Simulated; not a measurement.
# Li2ZrN2 at 2 levels of theory: results, times and hardware

The system is a crystal of composition Li2ZrN2. A relaxation of cell and atoms at the r²SCAN+rVV10 level (10 atoms, 6×6×6 k mesh) finished in 59 s, on 4 threads of an Arm Neoverse V1. Every run below took under five minutes.

Starting cell: 10 atoms, space group Ibam, edges of 5.564 Å, angles of 121.6°, 94.7° and 113.3°, 12.54 Å³ per atom. Relaxation of cell and atoms, computed with an electronic-structure code. Further output: fields on a grid. Settings: plane waves to 500 eV with PAW; a 6×6×6 k mesh; no spin polarisation. r²SCAN+rVV10 took 59 s on 4 threads of an Arm Neoverse V1. Result: relaxed volume 12.51 Å³/atom, gap 2.35 eV.

Starting cell: 10 atoms, space group Ibam, edges of 5.720 Å, angles of 128.8°, 70.5° and 134.9°, 10.11 Å³ per atom. Relaxation of cell and atoms, computed with an electronic-structure code. Settings: plane waves to 420 eV with PAW; a 6×6×6 k mesh; no spin polarisation. PBEsol took 71 s on 4 threads of an Arm Neoverse V1. Result: relaxed volume 12.54 Å³/atom, gap 1.97 eV.

The r²SCAN+rVV10 run was launched with `dft run input.yaml --threads 4 --pin off --max-ram 4608MiB --backend cpu --events-out ev --progress --plain --runs-dir out`.

Each time is the wall time of a single run on a host shared with other jobs, which makes it rough. The times of the program are those of a development build of December 2026. Gaps are read on the k mesh, which can miss the band edges. Results belong to these settings; their convergence is not shown here.
